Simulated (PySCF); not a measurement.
# C4H4N2O at 2 levels of theory: results, times and hardware

C4H4N2O (SMILES C=Cc1ncno1) has 11 atoms, and is taken here as neutral and with spin multiplicity 1. A TDDFT calculation at the PBE0/def2-SVPD level (175 basis functions) needed 22 s in PySCF, on 1 thread of an Arm Neoverse V2.

Neighbour distances include: N–O 1.36 Å, C–O 1.34 Å, C–N 1.30 to 1.35 Å, C–C 1.33 to 1.44 Å. TDDFT calculations with polarisability, computed with PySCF 2.14.0 (with in-house routines). Settings: density fitting. Each run used 1 thread of an Arm Neoverse V2.

| Method | Basis | Lowest singlet excitation (eV) | HOMO–LUMO gap (eV) | Wall time | Notes |
| --- | --- | --- | --- | --- | --- |
| OLYP | 6-31++G** (150 functions) | 4.45 | 3.88 | 19 s | 3 singlets and 2 triplets |
| PBE0 | def2-SVPD (175 functions) | 5.27 | 5.82 | 22 s | 6 singlets and 2 triplets; also fields on a grid |

No ratio is drawn from the two times, since the runs differ in settings.

Times are wall-clock times, each measured once on a shared host, where other jobs can slow it. The results hold for the settings shown, and need not be converged.
